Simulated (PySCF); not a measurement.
# What mPW1PW91 and PBE0 cost for C4H11AsSSi

C4H11AsSSi (SMILES [SiH3]SC1CC[AsH]C1) has 18 atoms, and is taken here as neutral and with spin multiplicity 1. An NMR calculation at the PBE0/pcSseg-1 level (212 basis functions) took 42 s in PySCF, on 1 thread of an Arm Neoverse V1. Every run below took under a minute.

Neighbour distances include: C–As 1.99 to 2.00 Å, Si–S 2.14 Å, C–S 1.84 Å, C–C 1.52 to 1.53 Å. NMR calculations, run with PySCF 2.14.0 (with in-house routines). Settings: pcSseg-1 (212 functions); density fitting. Hardware for each run: 1 thread of an Arm Neoverse V1.

| Method | Mean C shielding (ppm) | Mean H shielding (ppm) | HOMO–LUMO gap (eV) | Wall time | Notes |
| --- | --- | --- | --- | --- | --- |
| PBE0 | 148.0 | 28.54 | 6.93 | 42 s | also field gradients |
| mPW1PW91 | 147.1 | 28.61 | 6.97 | 37 s |  |

No cost ratio is given, since the runs differ in settings.

Each time is the wall time of a single run on a host shared with other jobs, which makes it rough. The results hold for the settings shown, and need not be converged.
